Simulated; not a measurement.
# How long does HSE06 take for MgLa15O23?

The system is a supercell of composition MgLa15O23 with a charge of −1 per cell. A run at the HSE06 level (39 atoms, 1×1×1 shifted k mesh) needed 42 s, on 8 threads of an AMD EPYC 9R45 (Zen 5), building on an earlier run. Every run below took under a minute.

Cell: 39 atoms, edges of 7.881, 7.881 and 12.376 Å, angles of 90°, 90° and 120°, 17.07 Å³ per atom. Single points with forces, computed with an electronic-structure code. Settings: a 1×1×1 shifted k mesh; no spin polarisation. Each one ran with 8 threads of an AMD EPYC 9R45 (Zen 5).

| Method | Basis | Gap (eV) | Largest force (eV/Å) | Wall time | Notes |
| --- | --- | --- | --- | --- | --- |
| PBE | PAW (an earlier set), 550 eV | 1.16 | 0.031 | 4.1 s |  |
| r²SCAN | PAW (an earlier set), 500 eV | 1.32 | 0.226 | 4.8 s |  |
| HSE06 | PAW (an earlier set), 420 eV | 1.93 | 0.229 | 42 s | started from an earlier run; also populations and analysis of states |

No ratio to PBE is drawn for r²SCAN or HSE06, since the runs differ in settings.

The HSE06 run was launched with `dft run input.yaml --threads 8 --pin off --max-ram 18841MiB --backend cpu --events-out ev --progress --plain --runs-dir out`.

Times are wall-clock times, each measured once on a shared host, where other jobs can slow it. The program was a development build of December 2026, and later builds may differ in speed. Gaps lie between the cell's highest filled and lowest empty level on the k mesh. The 1×1×1 mesh is coarse, and a denser one would cost more. Results belong to these settings; their convergence is not shown here.
